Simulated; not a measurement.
C2H7SZn at 3 levels of theory: results, times and hardware

C2H7SZn (SMILES CC[SH+][ZnH]) has 11 atoms, and is taken here with a charge of +1 and with spin multiplicity 1. A run at the CCSD(T)/def2-SVP level (112 basis functions) finished in 16 s, on 2 threads of an Intel Xeon at 2.7 GHz.

Neighbour distances include: Zn–S 2.35 Å, C–S 1.84 Å, C–C 1.51 Å, Zn–H 1.52 Å. Single points, run with an electronic-structure code. Each one ran with 2 threads of an Intel Xeon at 2.7 GHz.

Method   Basis                       Energy (hartree)  Correlation energy (hartree)  Wall time  Notes
MP2      def2-TZVPP (266 functions)  −2256.31754       −1.36183                      8.4 s      12 frozen orbitals
CCSD(T)  def2-SVP (112 functions)    −2255.32797       −0.84285                      16 s       12 frozen orbitals

No ratio is drawn from the two times, since the runs differ in settings.

Another geometry was used too. Neighbour distances include: Zn–S 2.47 Å, C–S 1.84 Å, C–C 1.51 Å, Zn–H 1.48 Å. Single point, run with an electronic-structure code. Settings: def2-SVP (112 functions); no search from other starts. r²SCAN-D4 took 2.4 s on 2 threads of an Intel Xeon at 2.7 GHz. Result: energy −2257.21953 hartree.

The CCSD(T)/def2-SVP run was launched with:
    dft run input.yaml --threads 2 --pin off --max-ram 4350MiB --events-out events.jsonl --progress --plain --runs-dir runs

Each time is the wall time of a single run on a shared host, where other jobs can slow it. The times of the program are those of a development build of December 2026. Unless noted, its times include a search for a lower state from other starts. The results hold for the settings shown, and need not be converged.
